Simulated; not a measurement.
# C2H5AlO2: results and run times by method

C2H5AlO2 (SMILES C[O][Al]1[CH2][O]1) has 10 atoms, and is taken here as neutral and with spin multiplicity 1. A run at the CCSD(T)/def2-TZVPP level (236 basis functions) needed 89 s, on 4 threads of an Arm Neoverse V1.

Neighbour distances: Al–O 1.65 to 1.69 Å, Al–C 1.87 Å, C–O 1.40 to 1.50 Å, C–H 1.09 to 1.10 Å. Single points, run with an electronic-structure code. Hardware for each run: 4 threads of an Arm Neoverse V1.

| Method | Basis | Energy (hartree) | Correlation energy (hartree) | HOMO–LUMO gap (eV) | Dipole (D) | Wall time | Notes |
| --- | --- | --- | --- | --- | --- | --- | --- |
| PBE-D4 | def2-TZVPP (236 functions) | −471.81568 | – | 3.18 | 3.39 | 3.1 s | also forces |
| r²SCAN-D4 | def2-TZVPP (236 functions) | −472.06572 | – | 3.75 | 3.54 | 4.0 s | also forces |
| B3LYP-D4 | def2-TZVPP (236 functions) | −472.25019 | – | 4.84 | 3.67 | 3.9 s | also forces |
| PBE0-D4 | def2-TZVPP (236 functions) | −471.84285 | – | 5.31 | – | 2.9 s |  |
| ωB97X-V | def2-TZVPP (236 functions) | −472.09637 | – | 9.64 | – | 6.0 s |  |
| B2PLYP | def2-TZVPP (236 functions) | −471.93013 | – | – | – | 4.1 s | 9 frozen orbitals |
| MP2 | def2-QZVPP (448 functions) | −471.37018 | −0.95133 | – | – | 15 s | 9 frozen orbitals |
| CCSD(T) | def2-TZVPP (236 functions) | −471.34683 | −0.94656 | – | – | 89 s | 9 frozen orbitals |

With matching settings and hardware, r²SCAN-D4/def2-TZVPP took about 1.3 times as long as PBE-D4/def2-TZVPP, and B3LYP-D4/def2-TZVPP about 1.2 times. No ratio to PBE-D4/def2-TZVPP is drawn for the other higher levels, since the runs differ in settings.

The CCSD(T)/def2-TZVPP run was launched with `dft run in.yaml --threads 4 --pin off --events-out ev --progress --plain --max-ram 10444MiB`.

Times are wall-clock times, each measured once on a host shared with other jobs, which makes it rough. The program was a development build of December 2026, and later builds may differ in speed. Unless noted, its times include a search for a lower state from other starts. The results hold for the settings shown, and need not be converged.
